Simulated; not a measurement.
# C3H3LiO: results and run times by method

C3H3LiO (SMILES [Li][O]C#CC) has 8 atoms, and is taken here as neutral and with spin multiplicity 1. A run at the CCSD(T)/def2-TZVP level (156 basis functions) needed 43 s, on 2 threads of an Intel Xeon at 2.5 GHz (Skylake/Cascade Lake). Every run below took under a minute.

Neighbour distances: C–O 1.28 Å, C–C 1.20 to 1.45 Å, Li–O 1.56 Å, C–H 1.09 Å. Single points, computed with an electronic-structure code. Each one ran with 2 threads of an Intel Xeon at 2.5 GHz (Skylake/Cascade Lake).

| Method | Basis | Energy (hartree) | HOMO–LUMO gap (eV) | Wall time | Notes |
| --- | --- | --- | --- | --- | --- |
| r²SCAN-D4 | def2-SVP (80 functions) | −198.57933 | 2.67 | 2.6 s | no search from other starts |
| HF | STO-3G (28 functions) | −195.09655 | – | 0.72 s |  |

No ratio is drawn from the two times, since the runs differ in settings.

Another geometry was used too. Neighbour distances: C–O 1.27 Å, C–C 1.22 to 1.46 Å, Li–O 1.60 Å, C–H 1.11 Å. Single point, run with an electronic-structure code. Settings: def2-TZVP (156 functions). CCSD(T) (4 frozen orbitals) took 43 s on 2 threads of an Intel Xeon at 2.5 GHz (Skylake/Cascade Lake). Result: energy −198.50348 hartree, correlation energy −0.79393 hartree.

The CCSD(T)/def2-TZVP run was launched with `dft run input.yaml --threads 2 --pin off --max-ram 4350MiB --events-out events.jsonl --progress --plain --runs-dir runs`.

Each time is the wall time of a single run on a shared host, where other jobs can slow it. The program was a development build of December 2026, and later builds may differ in speed. Unless noted, its times include a search for a lower state from other starts. Results belong to these settings; their convergence is not shown here.
